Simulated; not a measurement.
# CClSi: results and run times by method

CClSi (SMILES [Si+]#CCl) has 3 atoms, and is taken here with a charge of +1 and with spin multiplicity 3, which need not be its ground state. A run at the CCSD(T)/def2-TZVPP level (115 basis functions) needed 17 s, on 1 thread of an Intel Xeon Platinum 8259CL (Cascade Lake). Every run below took under a minute.

Neighbour distances: C–Cl 1.57 Å, Si–C 1.77 Å. Single points, run with an electronic-structure code. Settings: unrestricted. Each run used 1 thread of an Intel Xeon Platinum 8259CL (Cascade Lake).
- PBE0 (def2-TZVPD, 126 functions; also forces): 14 s; energy −787.07696 hartree
- CCSD(T) (def2-TZVPP, 115 functions; 11 frozen orbitals): 17 s; energy −786.37142 hartree, correlation energy −0.42823 hartree

No ratio is drawn from the two times, since the runs differ in settings.

The CCSD(T)/def2-TZVPP run was launched with `dft run input.yaml --threads 1 --pin off --max-ram 2610MiB --events-out events.jsonl --progress --plain --runs-dir runs`.

Times are wall-clock times, each measured once on a shared host, where other jobs can slow it. The program was a development build of December 2026, and later builds may differ in speed. Unless noted, its times include a search for a lower state from other starts. Results belong to these settings; their convergence is not shown here.
